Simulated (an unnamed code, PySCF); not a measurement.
The cost of calculations on C6H10Si

C6H10Si (SMILES C=C[SiH](C=C)C=C) has 17 atoms, and is taken here as neutral and with spin multiplicity 1. A run at the CCSD(T)/def2-SVP level (152 basis functions) finished in 27 s in the unnamed code, on 4 threads of an Arm Neoverse V2.

Neighbour distances: Si–C 1.86 Å, C–C 1.33 Å, Si–H 1.49 Å, C–H 1.09 Å. Single points, run with the unnamed code. Each run used 4 threads of an Arm Neoverse V2.

Method     Basis                       Energy (hartree)  Correlation energy (hartree)  HOMO–LUMO gap (eV)  Dipole (D)  Wall time  Notes
LDA        def2-TZVPP (368 functions)  −520.79849        –                             4.90                –           2.4 s
revPBE-D4  def2-TZVPP (368 functions)  −524.09644        –                             5.00                –           3.9 s
B97M-V     def2-TZVPP (368 functions)  −524.11978        –                             5.42                –           16 s
r²SCAN-D4  def2-TZVPP (368 functions)  −524.01156        –                             5.38                0.62        8.5 s      also forces
BHLYP-D4   def2-TZVPP (368 functions)  −524.05538        –                             9.10                –           6.0 s
HSE06-D4   def2-TZVPP (368 functions)  −523.75519        –                             6.28                –           7.0 s
PBE0-D4    def2-TZVPP (368 functions)  −523.77697        –                             7.07                –           6.5 s
PBE-QIDH   def2-TZVPP (368 functions)  −523.64132        –                             –                   –           13 s       11 frozen orbitals
MP2        def2-TZVPP (368 functions)  −523.09545        −1.08630                      –                   –           9.5 s      11 frozen orbitals
RPA@PBE    def2-TZVPP (368 functions)  −523.77419        −1.83654                      –                   –           12 s       11 frozen orbitals
CCSD(T)    def2-SVP (152 functions)    −522.65134        −1.00579                      –                   –           27 s       11 frozen orbitals

With matching settings and hardware, PBE-QIDH/def2-TZVPP took about 5.5 times as long as LDA/def2-TZVPP, MP2/def2-TZVPP about 4.0 times and RPA@PBE/def2-TZVPP about 4.9 times. No ratio to LDA/def2-TZVPP is drawn for r²SCAN-D4/def2-TZVPP or CCSD(T)/def2-SVP, since the runs differ in settings.

Another geometry was used too. Neighbour distances: Si–C 1.89 Å, C–C 1.32 Å, Si–H 1.48 Å, C–H 1.08 Å. NMR calculations with field gradients, computed with PySCF 2.14.0 (with in-house routines). Settings: pcSseg-1 (176 functions); density fitting. Hardware for each run: 1 thread of an Intel Xeon Platinum 8259CL (Cascade Lake).

Method  Mean C shielding (ppm)  Mean H shielding (ppm)  HOMO–LUMO gap (eV)
OLYP    47.9                    25.52                   5.43
PBE0    43.9                    25.42                   7.52

The CCSD(T)/def2-SVP run was launched with:
    dft run in.yaml --threads 4 --pin off --events-out ev --progress --plain --max-ram 11315MiB

Each time is the wall time of a single run on a host shared with other jobs, which makes it rough. The times of the unnamed code are those of a development build of December 2026. Unless noted, its times include a search for a lower state from other starts. Results belong to these settings; their convergence is not shown here.
